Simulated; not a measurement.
# How long does CCSD(T) take for CHOSi2?

CHOSi2 has 5 atoms, and is taken here as neutral and with spin multiplicity 2. A run at the CCSD(T)/def2-TZVPP level (160 basis functions) needed 30 s, on 2 threads of an Intel Xeon 6975P-C (Granite Rapids). Every run below took under a minute.

Neighbour distances: Si–Si 2.33 Å, Si–C 1.75 to 1.87 Å, C–O 1.33 Å, O–H 0.96 Å. Single points, computed with an electronic-structure code. Settings: def2-TZVPP (160 functions); unrestricted. Each run used 2 threads of an Intel Xeon 6975P-C (Granite Rapids).
- PBE-D4: 2.5 s; energy −692.46359 hartree
- r²SCAN-D4: 5.0 s; energy −692.75707 hartree
- B3LYP-D4: 3.6 s; energy −692.91183 hartree
- PBE0-D4: 3.1 s; energy −692.50489 hartree
- ωB97M-V: 9.0 s; energy −692.79912 hartree
- CCSD(T) (12 frozen orbitals): 30 s; energy −691.75603 hartree, correlation energy −0.63365 hartree

No ratio to PBE-D4 is drawn for the higher levels, because of different settings or searches for a lower state.

The CCSD(T) run was launched with `dft run in.yaml --threads 2 --pin off --events-out ev --progress --plain --max-ram 4352MiB`.

Each time is the wall time of a single run on a host shared with other jobs, which makes it rough. The program was a development build of December 2026, and later builds may differ in speed. Unless noted, its times include a search for a lower state from other starts. Results belong to these settings; their convergence is not shown here.
